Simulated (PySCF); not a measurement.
# C4H10BF2GaO: results and run times by method

C4H10BF2GaO (SMILES FB(F)C1CCC[O+]1[GaH3-]) has 19 atoms, and is taken here as neutral and with spin multiplicity 1. An NMR calculation at the PBE0/pcSseg-1 level (227 basis functions) took 1.7 min in PySCF, on 1 thread of an Arm Neoverse N1. Every run below took under five minutes.

Neighbour distances include: Ga–O 2.01 Å, B–F 1.36 Å, C–O 1.44 to 1.47 Å, C–C 1.52 to 1.53 Å. NMR calculations, computed with PySCF 2.14.0 (with in-house routines). Settings: pcSseg-1 (227 functions); density fitting. Hardware for each run: 1 thread of an Arm Neoverse N1.

| Method | Mean C shielding (ppm) | Mean H shielding (ppm) | HOMO–LUMO gap (eV) | Wall time | Notes |
| --- | --- | --- | --- | --- | --- |
| KT3 | 126.4 | 27.94 | 5.41 | 1.8 min |  |
| PBE0 | 128.7 | 27.90 | 7.51 | 1.7 min | continuum solvent, chloroform; also field gradients |

No cost ratio is given, since the runs differ in settings.

Each time is the wall time of a single run on a shared host, where other jobs can slow it. Results belong to these settings; their convergence is not shown here.
